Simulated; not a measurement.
CH5AlSiSn at 2 levels of theory: results, times and hardware

CH5AlSiSn has 9 atoms, and is taken here as neutral and with spin multiplicity 1. A run at the r²SCAN-D4/def2-SVP level (101 basis functions) took 2.4 s, on 2 threads of an Arm Neoverse V1. Every run below took under ten seconds.

Neighbour distances include: Sn–Si 2.58 Å, Al–Sn 2.62 Å, Al–Si 2.66 Å, Si–C 1.82 Å. No bond of normal length joins CH3AlSiSn, H and H, which come within 0.88 Å. Single points, run with an electronic-structure code. Hardware for each run: 2 threads of an Arm Neoverse V1.

Method     Basis                     Energy (hartree)  Wall time  Notes
r²SCAN-D4  def2-SVP (101 functions)  −787.01855        2.4 s      no search from other starts; core potential
HF         STO-3G (55 functions)     −6527.98976       0.60 s

No cost ratio is given, since the runs differ in settings.

The r²SCAN-D4/def2-SVP run was launched with:
    dft run input.yaml --threads 2 --pin off --max-ram 4350MiB --events-out events.jsonl --progress --plain --runs-dir runs

Times are wall-clock times, each measured once on a host shared with other jobs, which makes it rough. The times of the program are those of a development build of December 2026. Unless noted, its times include a search for a lower state from other starts. The results hold for the settings shown, and need not be converged.
